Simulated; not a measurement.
# The cost of calculations on In2H2Br2F2

In2H2Br2F2 has 8 atoms, and is taken here as neutral and with spin multiplicity 1. A run at the CCSD(T)/def2-SVP level (154 basis functions) took 70 s, on 2 threads of an Intel Xeon 6975P-C (Granite Rapids). Every run below took under five minutes.

Neighbour distances: In–In 3.37 Å, In–Br 2.45 Å, In–F 2.09 to 2.17 Å, In–H 1.70 Å. Single points, computed with an electronic-structure code. Settings: core potential. Each one ran with 2 threads of an Intel Xeon 6975P-C (Granite Rapids).
- MP2 (def2-TZVPP, 286 functions; 28 frozen orbitals): 14 s; energy −5725.23707 hartree, correlation energy −1.61616 hartree
- CCSD(T) (def2-SVP, 154 functions; 28 frozen orbitals): 70 s; energy −5723.78018 hartree, correlation energy −1.05292 hartree

No cost ratio is given, since the runs differ in settings.

The CCSD(T)/def2-SVP run was launched with `dft run input.yaml --threads 2 --pin off --max-ram 6090MiB --events-out events.jsonl --progress --plain --runs-dir runs`.

Each time is the wall time of a single run on a shared host, where other jobs can slow it. The times of the program are those of a development build of December 2026. Unless noted, its times include a search for a lower state from other starts. The results hold for the settings shown, and need not be converged.
